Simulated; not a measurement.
# How long does CCSD(T) take for GeSi2H4?

GeSi2H4 has 7 atoms, and is taken here as neutral and with spin multiplicity 1. A run at the CCSD(T)/def2-TZVPP level (188 basis functions) finished in 59 s, on 2 threads of an Arm Neoverse V2.

Neighbour distances: Ge–Si 2.40 Å, Si–Si 2.23 Å, Ge–H 1.60 Å, Si–H 1.49 to 1.72 Å. Single points, computed with an electronic-structure code. Settings: def2-TZVPP (188 functions). Each run used 2 threads of an Arm Neoverse V2.

| Method | Energy (hartree) | Correlation energy (hartree) | HOMO–LUMO gap (eV) | Wall time | Notes |
| --- | --- | --- | --- | --- | --- |
| PBE-D4 | −2657.71646 | – | – | 2.7 s |  |
| r²SCAN-D4 | −2658.25324 | – | – | 5.5 s |  |
| B3LYP-D4 | −2658.41789 | – | – | 3.5 s |  |
| PBE0-D4 | −2657.81630 | – | 3.95 | 3.7 s |  |
| ωB97M-V | −2658.14674 | – | – | 14 s |  |
| CCSD(T) | −2656.01186 | −0.55394 | – | 59 s | 19 frozen orbitals |

With matching settings and hardware, r²SCAN-D4 took about 2.1 times as long as PBE-D4, ωB97M-V about 5.3 times and CCSD(T) about 22 times.

The CCSD(T) run was launched with `dft run in.yaml --threads 2 --pin off --events-out ev --progress --plain --max-ram 4352MiB`.

Each time is the wall time of a single run on a shared host, where other jobs can slow it. The times of the program are those of a development build of December 2026. Unless noted, its times include a search for a lower state from other starts. The results hold for the settings shown, and need not be converged.
